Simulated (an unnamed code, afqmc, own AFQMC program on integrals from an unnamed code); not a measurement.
# TiCl3: results and run times by method

TiCl3 has 4 atoms, and is taken here as neutral and with spin multiplicity 4, which need not be its ground state.

Neighbour distances: Ti–Cl 2.23 to 2.42 Å. Single points, run with the unnamed code. Settings: unrestricted.

| Method | Basis | Energy (hartree) | Correlation energy (hartree) | Wall time | Hardware | Notes |
| --- | --- | --- | --- | --- | --- | --- |
| PBE | def2-TZVP (156 functions) | −2229.40477 | – | 22 s | 2 threads, AMD EPYC 7R13 (Zen 3) |  |
| r²SCAN | def2-TZVP (156 functions) | −2230.07437 | – | 53 s | 2 threads, AMD EPYC 7R13 (Zen 3) |  |
| B3LYP | def2-TZVP (156 functions) | −2230.25371 | – | 24 s | 2 threads, AMD EPYC 7R13 (Zen 3) |  |
| PBE0 | def2-TZVP (156 functions) | −2229.53625 | – | 26 s | 2 threads, AMD EPYC 7R13 (Zen 3) |  |
| ωB97M-V | def2-TZVP (156 functions) | −2230.06265 | – | 89 s | 2 threads, AMD EPYC 7R13 (Zen 3) |  |
| B2PLYP | def2-TZVP (156 functions) | −2229.54602 | – | 41 s | 2 threads, AMD EPYC 7R13 (Zen 3) | 24 frozen orbitals |
| CCSD(T) | def2-TZVPP (190 functions) | −2227.81295 | −0.70942 | 73 s | 1 × NVIDIA H100 + 2 threads, AMD EPYC 7R13 (Zen 3) | 24 frozen orbitals |
| CCSD(T) | def2-QZVPP (303 functions) | −2227.93197 | −0.77439 | 2.7 min | 1 × NVIDIA H100 + 2 threads, AMD EPYC 7R13 (Zen 3) | 24 frozen orbitals |

No ratio to PBE/def2-TZVP is drawn for the higher levels, because of different hardware or settings or searches for a lower state.

The geometry is the same as above. Single point, run with afqmc (an in-house AFQMC program). Settings: def2-TZVP (156 functions); unrestricted; 25 correlated electrons; integrals made beforehand; AFQMC/CISD (phaseless, with the CISD trial state; statistical error 0.48 millihartree). Result: energy −2227.79304 hartree.

Another geometry was used too. Neighbour distances: Ti–Cl 2.22 to 2.41 Å. Single points, run with the unnamed code. Settings: def2-TZVP (156 functions); unrestricted; no search from other starts; started from an earlier run. Each one ran with 4 threads of an Arm Neoverse V2.

| Method | Energy (hartree) | Correlation energy (hartree) | Wall time | Notes |
| --- | --- | --- | --- | --- |
| PBE-D4 | −2229.40985 | – | 6.0 s |  |
| RPA@PBE | −2228.39745 | −1.39443 | 4.6 s | 20 frozen orbitals |

No ratio is drawn from the two times, because of a start from an earlier run.

Neighbour distances at the start: Ti–Cl 2.29 to 2.34 Å. Geometry optimisation, computed with the unnamed code. Settings: def2-SVP (85 functions); unrestricted. PBE0 took 60 s on one NVIDIA H100 GPU and 2 threads of an AMD EPYC 7R13 (Zen 3). Result: energy −2228.95312 hartree, dipole 0.90 D.

The AFQMC/CISD/def2-TZVP run was launched with `afqmc ham --method phaseless --trial cisd --walkers 500 --populations 10 --least-time 60 --time-step 0.005 --steps-per-block 50 --equilibration-blocks 40 --max-blocks 4000 --target-error 0.0003 --factor-cut 1e-05 --start spin_pure --seed 5055 --release-times 0.24,0.48,0.8,1.2 --release-step 0.04 --release-every 5 --taylor-order 6`.

Times are wall-clock times, each measured once on a host shared with other jobs, which makes it rough. Other jobs may have used the GPU too. The times of the unnamed code are those of a development build of December 2026. Unless noted, its times include a search for a lower state from other starts. The results hold for the settings shown, and need not be converged.
